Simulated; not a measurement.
# CH4GaNaSi at 2 levels of theory: results, times and hardware

CH4GaNaSi has 8 atoms, and is taken here as neutral and with spin multiplicity 1. A run at the r²SCAN-D4/def2-SVP level (99 basis functions) took 2.4 s, on 2 threads of an Arm Neoverse V2. Every run below took under ten seconds.

Neighbour distances include: Ga–Si 2.63 Å, Ga–C 2.12 Å, Na–Si 2.78 Å, Si–C 1.95 Å. No bond of normal length joins CH2GaNaSi, H and H, which come within 0.79 Å. Single points, computed with an electronic-structure code. Each run used 2 threads of an Arm Neoverse V2.

| Method | Basis | Energy (hartree) | Wall time | Notes |
| --- | --- | --- | --- | --- |
| r²SCAN-D4 | def2-SVP (99 functions) | −2416.50901 | 2.4 s | no search from other starts |
| HF | STO-3G (45 functions) | −2385.83753 | 1.3 s |  |

No ratio is drawn from the two times, since the runs differ in settings.

The r²SCAN-D4/def2-SVP run was launched with `dft run input.yaml --threads 2 --pin off --max-ram 4350MiB --events-out events.jsonl --progress --plain --runs-dir runs`.

Times are wall-clock times, each measured once on a host shared with other jobs, which makes it rough. The program was a development build of December 2026, and later builds may differ in speed. Unless noted, its times include a search for a lower state from other starts. The results hold for the settings shown, and need not be converged.
